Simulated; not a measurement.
# How long does r²SCAN take for C5H6F2?

C5H6F2 (SMILES FC(F)C1=CCC1) has 13 atoms, and is taken here as neutral and with spin multiplicity 1. A run at the r²SCAN-D4/def2-SVP level (128 basis functions) took 1.3 s, on 2 threads of an Intel Xeon 6975P-C (Granite Rapids). Every run below took under ten seconds.

Neighbour distances: C–F 1.36 Å, C–C 1.33 to 1.55 Å, C–H 1.07 to 1.10 Å. Single points, computed with an electronic-structure code. Hardware for each run: 2 threads of an Intel Xeon 6975P-C (Granite Rapids).

| Method | Basis | Energy (hartree) | Wall time | Notes |
| --- | --- | --- | --- | --- |
| r²SCAN-D4 | def2-SVP (128 functions) | −393.27045 | 1.3 s | no search from other starts |
| HF | STO-3G (41 functions) | −386.53060 | 0.16 s |  |

No ratio is drawn from the two times, since the runs differ in settings.

The r²SCAN-D4/def2-SVP run was launched with `dft run input.yaml --threads 2 --pin off --max-ram 4350MiB --events-out events.jsonl --progress --plain --runs-dir runs`.

Times are wall-clock times, each measured once on a shared host, where other jobs can slow it. The program was a development build of December 2026, and later builds may differ in speed. Unless noted, its times include a search for a lower state from other starts. The results hold for the settings shown, and need not be converged.
